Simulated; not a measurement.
# TiBrF3: results and run times by method

TiBrF3 has 5 atoms, and is taken here with a charge of −1 and with spin multiplicity 2. A run at the PBE0-D4/def2-TZVPD level (225 basis functions) took 14 s, on 4 threads of an Intel Xeon 6975P-C (Granite Rapids), building on an earlier run.

Neighbour distances: Ti–Br 2.33 Å, Ti–F 1.72 Å. Single points, run with an electronic-structure code. Settings: def2-TZVPD (225 functions); unrestricted; no search from other starts; started from an earlier run. Each one ran with 4 threads of an Intel Xeon 6975P-C (Granite Rapids).

| Method | Energy (hartree) | Wall time |
| --- | --- | --- |
| PBE-D4 | −3722.74422 | 9.5 s |
| r²SCAN-D4 | −3723.46790 | 15 s |
| PBE0-D4 | −3722.84634 | 14 s |

No ratio to PBE-D4 is drawn for r²SCAN-D4 or PBE0-D4, because of a start from an earlier run. The highest filled level lies above zero in at least one run, where the extra charge is then held only by the finite basis.

The PBE0-D4 run was launched with `dft run in.yaml --threads 4 --pin off --events-out ev --progress --plain --max-ram 3916MiB`.

Times are wall-clock times, each measured once on a host shared with other jobs, which makes it rough. The program was a development build of December 2026, and later builds may differ in speed. The results hold for the settings shown, and need not be converged.
